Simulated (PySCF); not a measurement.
# C6H5F2O at 3 levels of theory: results, times and hardware

C6H5F2O (SMILES FC(F)Oc1cc[cH-]c1) has 14 atoms, and is taken here with a charge of −1 and with spin multiplicity 1. An NMR calculation at the PBE0/pcSseg-1 level (178 basis functions) needed 24 s in PySCF, on 1 thread of an Arm Neoverse V2.

Neighbour distances: C–F 1.38 to 1.39 Å, C–O 1.30 to 1.45 Å, C–C 1.39 Å, C–H 1.08 to 1.11 Å. NMR calculations, run with PySCF 2.14.0 (with in-house routines). Settings: density fitting. Each one ran with 1 thread of an Arm Neoverse V2.

| Method | Basis | Mean C shielding (ppm) | Mean H shielding (ppm) | HOMO–LUMO gap (eV) | Wall time | Notes |
| --- | --- | --- | --- | --- | --- | --- |
| BP86 | IGLO-II (228 functions) | 76.0 | 26.55 | 4.79 | 35 s |  |
| LC-ωPBE | cc-pVDZ (151 functions) | 95.7 | 26.44 | 11.78 | 35 s | also fields on a grid |
| PBE0 | pcSseg-1 (178 functions) | 77.3 | 26.16 | 6.59 | 24 s | also field gradients |

No ratio to BP86/IGLO-II is drawn for LC-ωPBE/cc-pVDZ or PBE0/pcSseg-1, since the runs differ in settings.

Each time is the wall time of a single run on a shared host, where other jobs can slow it. The results hold for the settings shown, and need not be converged.
